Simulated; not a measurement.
# What PBE0 and CCSD(T) cost for CH3AuS

CH3AuS (SMILES C[S][Au]) has 6 atoms, and is taken here as neutral and with spin multiplicity 1. A run at the CCSD(T)/def2-TZVP level (126 basis functions) needed 66 s, on 1 thread of an Intel Xeon at 2.5 GHz (Skylake/Cascade Lake). Every run below took under five minutes.

Neighbour distances: Au–S 2.29 Å, C–S 1.83 Å, C–H 1.10 Å. Single points, run with an electronic-structure code. Settings: core potential. Each run used 1 thread of an Intel Xeon at 2.5 GHz (Skylake/Cascade Lake).
- PBE0 (def2-TZVPD, 153 functions; also forces): 8.4 s; energy −573.68109 hartree, HOMO–LUMO gap 3.28 eV, dipole 2.23 D
- CCSD(T) (def2-TZVP, 126 functions; 6 frozen orbitals): 66 s; energy −572.76053 hartree, correlation energy −0.79336 hartree

No cost ratio is given, since the runs differ in settings.

The CCSD(T)/def2-TZVP run was launched with `dft run input.yaml --threads 1 --pin off --max-ram 2610MiB --events-out events.jsonl --progress --plain --runs-dir runs`.

Times are wall-clock times, each measured once on a host shared with other jobs, which makes it rough. The times of the program are those of a development build of December 2026. Unless noted, its times include a search for a lower state from other starts. Results belong to these settings; their convergence is not shown here.
